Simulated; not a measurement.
# Timings for C8Y: BLYP, CCSD(T) and more

C8Y has 9 atoms, and is taken here with a charge of +1 and with spin multiplicity 1. A run at the CCSD(T)/def2-SVP level (143 basis functions) finished in 38 s, on 4 threads of an Arm Neoverse V2, building on an earlier run. Every run below took under a minute.

Neighbour distances: Y–C 2.21 to 3.02 Å, C–C 1.24 to 1.35 Å. Single points, run with an electronic-structure code. Settings: no search from other starts; core potential; started from an earlier run. Each one ran with 4 threads of an Arm Neoverse V2.

| Method | Basis | Energy (hartree) | Correlation energy (hartree) | HOMO–LUMO gap (eV) | Wall time | Notes |
| --- | --- | --- | --- | --- | --- | --- |
| BLYP-D4 | def2-TZVP (288 functions) | −342.67022 | – | 2.04 | 3.8 s |  |
| revPBE-D4 | def2-TZVP (288 functions) | −342.74679 | – | 2.27 | 3.8 s |  |
| r²SCAN-D4 | def2-TZVP (288 functions) | −342.58749 | – | 2.63 | 6.5 s |  |
| CAM-B3LYP-D4 | def2-TZVP (288 functions) | −342.51463 | – | 5.48 | 6.0 s |  |
| PBE0-D4 | def2-TZVP (288 functions) | −342.35401 | – | 3.81 | 5.5 s |  |
| MP2 | def2-TZVP (288 functions) | −341.81151 | −1.42093 | – | 13 s | 8 frozen orbitals |
| CCSD(T) | def2-SVP (143 functions) | −341.27526 | −1.23630 | – | 38 s | 8 frozen orbitals |

No ratio to BLYP-D4/def2-TZVP is drawn for the higher levels, because of different settings or a start from an earlier run.

The CCSD(T)/def2-SVP run was launched with `dft run in.yaml --threads 4 --pin off --events-out ev --progress --plain --max-ram 4787MiB`.

Each time is the wall time of a single run on a host shared with other jobs, which makes it rough. The program was a development build of December 2026, and later builds may differ in speed. Results belong to these settings; their convergence is not shown here.
